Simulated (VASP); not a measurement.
The cost of calculations on YPO4

The system is a crystal of composition YPO4. A run at the r²SCAN level (18 atoms, 4×4×4 k mesh) finished in 15 min in VASP, with 1 MPI rank on an Intel Xeon 6975P-C (Granite Rapids).

Cell: 18 atoms, space group P6_222, edges of 6.960, 6.960 and 6.292 Å, angles of 90°, 90° and 120°, 14.67 Å³ per atom. Single points with forces, stress and field gradients, run with VASP 6.6.1. Settings: plane waves to 520 eV with PAW (O, P, Y_sv); a 4×4×4 k mesh.

Method  Gap (eV)  Pressure (GPa)  Largest force (eV/Å)  Wall time  Hardware                                                 Notes
PBE     5.39      −1.0            0.060                 3.4 min    4 MPI ranks, Intel Xeon Platinum 8559C (Emerald Rapids)  spin-polarised; also populations
r²SCAN  6.01      −5.2            0.644                 15 min     1 MPI rank, Intel Xeon 6975P-C (Granite Rapids)          no spin polarisation

No ratio is drawn from the two times, since the runs differ in hardware and settings. The time of r²SCAN includes a first step with PBE, which took 3.2 min.

Each step of the r²SCAN run was launched with:
    mpirun -np 1 vasp_std > vasp.out

Times are wall-clock times, each measured once on a host shared with other jobs, which makes it rough. Gaps are read on the k mesh, which can miss the band edges. The results hold for the settings shown, and need not be converged.
